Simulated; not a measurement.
# What PBE and HSE06 cost for LiIn15O24

The system is a supercell of composition LiIn15O24 with a charge of −2 per cell. A run at the HSE06 level (40 atoms, 1×1×1 shifted k mesh) took 22 s, on 8 threads of an Intel Xeon 6975P-C (Granite Rapids), building on an earlier run. Every run below took under a minute.

Cell: 40 atoms, edges of 8.910 Å, angles of 109.5°, 13.61 Å³ per atom. Single points with forces, run with an electronic-structure code. Settings: a 1×1×1 shifted k mesh; no spin polarisation. Each one ran with 8 threads of an Intel Xeon 6975P-C (Granite Rapids).

| Method | Basis | Gap (eV) | Largest force (eV/Å) | Wall time | Notes |
| --- | --- | --- | --- | --- | --- |
| PBE | PAW (an earlier set), 550 eV | 3.57 | 0.017 | 2.9 s |  |
| r²SCAN | PAW (an earlier set), 500 eV | 4.05 | 0.251 | 4.1 s |  |
| HSE06 | PAW (an earlier set), 420 eV | 5.02 | 0.385 | 22 s | started from an earlier run; also populations and analysis of states |

No ratio to PBE is drawn for r²SCAN or HSE06, since the runs differ in settings.

The HSE06 run was launched with `dft run input.yaml --threads 8 --pin off --max-ram 18841MiB --backend cpu --events-out ev --progress --plain --runs-dir out`.

Each time is the wall time of a single run on a host shared with other jobs, which makes it rough. The times of the program are those of a development build of December 2026. Gaps lie between the cell's highest filled and lowest empty level on the k mesh. The 1×1×1 mesh is coarse, and a denser one would cost more. The results hold for the settings shown, and need not be converged.
